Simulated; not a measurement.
Timings for TiSiH2: PBE, CCSDT(Q) and more

TiSiH2 has 4 atoms, and is taken here with a charge of +1 and with spin multiplicity 2. A run at the CCSDT(Q)/def2-SVP level (59 basis functions) took 5.8 min, on 1 thread of an Arm Neoverse V2.

Neighbour distances: Ti–Si 2.50 Å, Si–H 1.49 Å. Single points, run with an electronic-structure code. Settings: def2-SVP (59 functions). Each one ran with 1 thread of an Arm Neoverse V2.

Method          Energy (hartree)  Correlation energy (hartree)  Wall time  Notes
PBE             −1139.19684       –                             3.8 min    unrestricted
revPBE          −1139.42351       –                             4.2 min    unrestricted
r²SCAN          −1139.52192       –                             6.8 min    unrestricted
HF              −1138.03632       –                             25 s       unrestricted
B3LYP           −1139.61660       –                             3.8 min    unrestricted
PBE0            −1139.25629       –                             3.5 min    unrestricted
B2PLYP          −1139.19374       –                             4.8 min    14 frozen orbitals; unrestricted
MP2             −1142.38184       −0.10825                      40 s       14 frozen orbitals; unrestricted; scalar-relativistic; also forces
RPA@PBE         −1138.28341       −0.31427                      4.5 min    14 frozen orbitals; unrestricted
SC-NEVPT2(9,9)  −1138.15236       –                             62 s       frozen core; restricted open-shell
CCSD            −1138.17672       −0.14040                      2.6 min    14 frozen orbitals; unrestricted
CCSD(T)         −1138.18181       −0.14549                      2.7 min    14 frozen orbitals; unrestricted
CCSDT(Q)        −1138.18543       −0.14911                      5.8 min    14 frozen orbitals; unrestricted

No ratio to PBE is drawn for the higher levels, because of different settings or searches for a lower state. ⟨S²⟩ of the unrestricted determinant reaches 1.73, against 0.75 for a pure spin state. CCSDT(Q) lies 3.62 millihartree below CCSD(T). The T1 diagnostic reaches 0.062, so coupled cluster is less dependable here than usual.

The CCSDT(Q) run was launched with:
    dft run in.yaml --threads 1 --pin off --events-out ev --progress --plain --max-ram 2393MiB

Times are wall-clock times, each measured once on a shared host, where other jobs can slow it. The program was a development build of December 2026, and later builds may differ in speed. Unless noted, its times include a search for a lower state from other starts. The results hold for the settings shown, and need not be converged.
